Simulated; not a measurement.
# What PBE and CCSD(T) cost for C2H2Ga

C2H2Ga has 5 atoms, and is taken here as neutral and with spin multiplicity 2. A run at the CCSD(T)/def2-TZVPP level (138 basis functions) finished in 76 s, on 2 threads of an Arm Neoverse V1. Every run below took under five minutes.

Neighbour distances: Ga–C 1.96 Å, C–C 1.27 Å, Ga–H 1.58 Å, C–H 1.22 to 1.32 Å. Single points, run with an electronic-structure code. Settings: def2-TZVPP (138 functions); unrestricted. Hardware for each run: 2 threads of an Arm Neoverse V1.
- PBE-D4: 2.5 s; energy −2001.71934 hartree
- r²SCAN-D4: 7.5 s; energy −2002.05392 hartree
- B3LYP-D4: 3.9 s; energy −2002.17118 hartree
- PBE0-D4: 4.0 s; energy −2001.76176 hartree
- ωB97M-V: 12 s; energy −2001.97986 hartree
- CCSD(T) (11 frozen orbitals): 76 s; energy −2000.55026 hartree, correlation energy −0.53218 hartree

No ratio to PBE-D4 is drawn for the higher levels, because of different settings or searches for a lower state.

The CCSD(T) run was launched with `dft run in.yaml --threads 2 --pin off --events-out ev --progress --plain --max-ram 4352MiB`.

Each time is the wall time of a single run on a host shared with other jobs, which makes it rough. The program was a development build of December 2026, and later builds may differ in speed. Unless noted, its times include a search for a lower state from other starts. The results hold for the settings shown, and need not be converged.
